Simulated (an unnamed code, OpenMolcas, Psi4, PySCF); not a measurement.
The cost of calculations on C2H4OS

C2H4OS (SMILES CC(=O)S) has 8 atoms, and is taken here as neutral and with spin multiplicity 1. A run at the CCSD(T)/def2-TZVPP level (191 basis functions) finished in 21 s in the unnamed code, on 4 threads of an Intel Xeon Platinum 8259CL (Cascade Lake).

Neighbour distances include: C–S 1.79 Å, C–O 1.20 Å, C–C 1.50 Å, S–H 1.34 Å. Single points, run with the unnamed code. Hardware for each run: 4 threads of an Intel Xeon Platinum 8259CL (Cascade Lake).

Method      Basis                       Energy (hartree)  Correlation energy (hartree)  HOMO–LUMO gap (eV)  Dipole (D)  Wall time  Notes
LDA         def2-TZVPP (191 functions)  −549.47857        –                             4.41                –           1.4 s
revPBE-D4   def2-TZVPP (191 functions)  −552.02105        –                             4.49                –           1.8 s
B97M-V      def2-TZVPP (191 functions)  −551.99502        –                             5.26                –           4.4 s
r²SCAN-D4   def2-TZVPP (191 functions)  −552.00795        –                             5.00                1.77        2.7 s      also forces
HF          6-31G (48 functions)        −550.32319        –                             –                   1.94        0.40 s     no search from other starts; also forces
HSE06-D4    def2-TZVPP (191 functions)  −551.79038        –                             6.27                –           2.1 s
PBE0-D4     def2-TZVPP (191 functions)  −551.80593        –                             7.06                –           2.3 s
r²SCAN0-D4  def2-TZVPP (191 functions)  −551.97954        –                             7.40                –           3.0 s
B2PLYP      def2-TZVPP (191 functions)  −551.86933        –                             –                   –           2.9 s      8 frozen orbitals
MP2         def2-QZVPP (361 functions)  −551.34905        −0.79422                      –                   –           10 s       8 frozen orbitals
RPA@PBE     def2-TZVPP (191 functions)  −551.68269        −1.19742                      –                   –           2.6 s      8 frozen orbitals
CCSD(T)     def2-TZVPP (191 functions)  −551.34070        −0.80413                      –                   –           21 s       8 frozen orbitals

With matching settings and hardware, B2PLYP/def2-TZVPP took about 1.6 times as long as revPBE-D4/def2-TZVPP, RPA@PBE/def2-TZVPP about 1.5 times and CCSD(T)/def2-TZVPP about 12 times. No ratio to revPBE-D4/def2-TZVPP is drawn for r²SCAN-D4/def2-TZVPP or MP2/def2-QZVPP, since the runs differ in settings.

Neighbour distances include: C–S 1.79 Å, C–O 1.20 Å, C–C 1.50 Å, S–H 1.34 Å. Single points, run with Psi4 1.11. Settings: def2-SVP (80 functions).

Method   Energy (hartree)  Correlation energy (hartree)  HOMO–LUMO gap (eV)  Dipole (D)  Hardware                                                Notes
PBE      −551.44821        –                             4.56                1.46        1 thread, Intel Xeon 6975P-C (Granite Rapids)           also forces
r²SCAN   −551.68922        –                             5.10                1.55        1 thread, Intel Xeon 6975P-C (Granite Rapids)           also forces
HF       −550.21719        –                             14.56               1.97        1 thread, Intel Xeon at 2.5 GHz (Skylake/Cascade Lake)
B3LYP    −551.81680        –                             6.67                1.62        1 thread, Intel Xeon at 2.5 GHz (Skylake/Cascade Lake)  also forces
B2PLYP   −551.50280        –                             –                   –           1 thread, Intel Xeon at 2.5 GHz (Skylake/Cascade Lake)  8 frozen orbitals; density fitting for correlation
MP2      −550.80462        −0.58743                      –                   –           1 thread, Intel Xeon at 2.5 GHz (Skylake/Cascade Lake)  8 frozen orbitals
MP3      −550.83068        −0.61349                      –                   –           1 thread, Intel Xeon at 2.5 GHz (Skylake/Cascade Lake)  8 frozen orbitals
CCSD(T)  −550.86124        −0.64405                      –                   –           1 thread, Intel Xeon at 2.5 GHz (Skylake/Cascade Lake)  8 frozen orbitals

MP2 gives 91 % of the correlation energy of CCSD(T).

The geometry is the same as just above. Single points, computed with PySCF 2.14.0.

Method   Basis                    Energy (hartree)  Correlation energy (hartree)  HOMO–LUMO gap (eV)  Dipole (D)  Hardware                         Notes
PBE      def2-SVP (80 functions)  −551.44821        –                             4.56                1.46        1 thread, Arm Neoverse V1
r²SCAN   def2-SVP (80 functions)  −551.68918        –                             5.10                1.55        1 thread, Arm Neoverse V1
HF       def2-SVP (80 functions)  −550.21719        –                             14.56               1.97        1 thread, Intel Xeon at 2.7 GHz  also forces
B3LYP    def2-SVP (80 functions)  −551.81680        –                             6.67                1.62        1 thread, Arm Neoverse V1
B2PLYP   def2-SVP (80 functions)  −551.50285        –                             –                   –           1 thread, Arm Neoverse V1        8 frozen orbitals
MP2      STO-3G (28 functions)    −544.32757        −0.19177                      –                   –           1 thread, Intel Xeon at 2.7 GHz  8 frozen orbitals; density fitting with def2-universal-jkfit
CCSD(T)  def2-SVP (80 functions)  −550.86124        −0.64405                      –                   –           1 thread, Arm Neoverse V1        8 frozen orbitals

The geometry is the same as just above. Single points, computed with OpenMolcas 26.06. Settings: def2-SVP (80 functions). Each run used 1 thread of an Arm Neoverse V2.

Method   Energy (hartree)  Correlation energy (hartree)  HOMO–LUMO gap (eV)  Dipole (D)  Notes
PBE      −551.44821        –                             4.56                1.46        also forces
r²SCAN   −551.68916        –                             5.10                1.55        also forces
HF       −550.21719        –                             14.56               1.97        also forces
B3LYP    −551.81680        –                             6.67                1.62        also forces
B2PLYP   −551.50285        –                             –                   –           8 frozen orbitals
MP2      −550.80462        −0.58743                      –                   –           8 frozen orbitals
CCSD(T)  −550.86124        −0.64405                      –                   –           8 frozen orbitals

MP2 gives 91 % of the correlation energy of CCSD(T).

The CCSD(T)/def2-TZVPP run was launched with:
    dft run in.yaml --threads 4 --pin off --events-out ev --progress --plain --max-ram 10444MiB

Each time is the wall time of a single run on a shared host, where other jobs can slow it. The unnamed code was a development build of December 2026, and later builds may differ in speed. Unless noted, its times include a search for a lower state from other starts. The results hold for the settings shown, and need not be converged.
